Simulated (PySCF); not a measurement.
# LaN4H8 at 4 levels of theory: results, times and hardware

LaN4H8 has 13 atoms, and is taken here with a charge of −1 and with spin multiplicity 1. A run at the B3LYP level (129 basis functions) took 19 s in PySCF, on 2 threads of an Arm Neoverse V1, building on an earlier run. Every run below took under a minute.

Neighbour distances: La–N 2.40 Å, N–H 1.03 Å. Single points with forces, computed with PySCF 2.14.0. Settings: La lcecp-1-SVP with ECP46, N def2-SVP, H def2-SVP (129 functions); density fitting; started from an earlier run. Each run used 2 threads of an Arm Neoverse V1.
- revPBE: 22 s; energy −255.34213 hartree, HOMO–LUMO gap 2.73 eV
- r²SCAN: 33 s; energy −255.25186 hartree, HOMO–LUMO gap 3.48 eV
- HF: 5.1 s; energy −253.53419 hartree, HOMO–LUMO gap 9.61 eV
- B3LYP: 19 s; energy −255.38731 hartree, HOMO–LUMO gap 4.15 eV

No ratio to revPBE is drawn for r²SCAN or B3LYP, because of a start from an earlier run. The highest filled level lies above zero in at least one run, where the extra charge is then held only by the finite basis.

The B3LYP run was launched with `OMP_NUM_THREADS=2 python run.py`.

Each time is the wall time of a single run on a host shared with other jobs, which makes it rough. The results hold for the settings shown, and need not be converged.
